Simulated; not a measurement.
# What PBE and RPA@PBE cost for C23

C23 has 23 atoms, and is taken here with a charge of −1 and with spin multiplicity 2. A run at the RPA@PBE/def2-SVP level (322 basis functions) finished in 16 s, on one NVIDIA H100 GPU and 2 threads of an AMD EPYC 7R13 (Zen 3), building on an earlier run. Every run below took under a minute.

Neighbour distances: C–C 1.27 to 1.31 Å. Single points, computed with an electronic-structure code. Settings: unrestricted; no search from other starts; started from an earlier run. Each run used one NVIDIA H100 GPU and 2 threads of an AMD EPYC 7R13 (Zen 3).
- PBE-D4 (def2-SVP, 322 functions): 15 s; energy −874.16379 hartree
- r²SCAN-D4 (def2-TZVP, 713 functions; density fitting): 45 s; energy −875.63934 hartree
- B3LYP-D4 (def2-TZVP, 713 functions; density fitting): 31 s; energy −876.15871 hartree
- PBE0-D4 (def2-SVP, 322 functions): 15 s; energy −874.08833 hartree
- MP2 (def2-SVP, 322 functions; 23 frozen orbitals): 7.5 s; energy −872.01651 hartree, correlation energy −2.32790 hartree
- RPA@PBE (def2-SVP, 322 functions; 23 frozen orbitals): 16 s; energy −873.54941 hartree, correlation energy −4.28158 hartree

No ratio to PBE-D4/def2-SVP is drawn for the higher levels, because of different settings or a start from an earlier run. ⟨S²⟩ of the unrestricted determinant reaches 7.12, against 0.75 for a pure spin state.

The RPA@PBE/def2-SVP run was launched with `dft run in.yaml --threads 2 --pin off --events-out ev --progress --plain --max-ram 22528MiB --backend cuda --devices 0, --max-vram 18GiB`.

Times are wall-clock times, each measured once on a host shared with other jobs, which makes it rough. Other jobs may have used the GPU too. The times of the program are those of a development build of December 2026. The results hold for the settings shown, and need not be converged.
